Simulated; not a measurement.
# What r²SCAN and CCSD(T) cost for C3H3FN2Se

C3H3FN2Se (SMILES Cc1n[se]nc1F) has 10 atoms, and is taken here as neutral and with spin multiplicity 1. A run at the CCSD(T)/def2-SVP level (131 basis functions) took 33 s, on 4 threads of an Arm Neoverse V1. Every run below took under a minute.

Neighbour distances include: N–Se 1.82 to 1.83 Å, C–F 1.33 Å, C–N 1.29 to 1.30 Å, C–C 1.46 to 1.50 Å. Single points, run with an electronic-structure code. Each one ran with 4 threads of an Arm Neoverse V1.

| Method | Basis | Energy (hartree) | Correlation energy (hartree) | Wall time | Notes |
| --- | --- | --- | --- | --- | --- |
| MP2 | def2-TZVPP (276 functions) | −2725.01956 | −1.39861 | 15 s | 15 frozen orbitals |
| CCSD(T) | def2-SVP (131 functions) | −2724.13501 | −1.20426 | 33 s | 15 frozen orbitals |

No cost ratio is given, since the runs differ in settings.

Another geometry was used too. Neighbour distances include: N–Se 1.76 to 1.77 Å, C–F 1.33 Å, C–N 1.30 to 1.31 Å, C–C 1.43 to 1.48 Å. Single point, run with an electronic-structure code. Settings: def2-SVP (131 functions); no search from other starts. r²SCAN-D4 took 2.0 s on 4 threads of an Arm Neoverse V1. Result: energy −2726.28956 hartree.

The CCSD(T)/def2-SVP run was launched with `dft run input.yaml --threads 4 --pin off --max-ram 7830MiB --events-out events.jsonl --progress --plain --runs-dir runs`.

Each time is the wall time of a single run on a host shared with other jobs, which makes it rough. The times of the program are those of a development build of December 2026. Unless noted, its times include a search for a lower state from other starts. The results hold for the settings shown, and need not be converged.
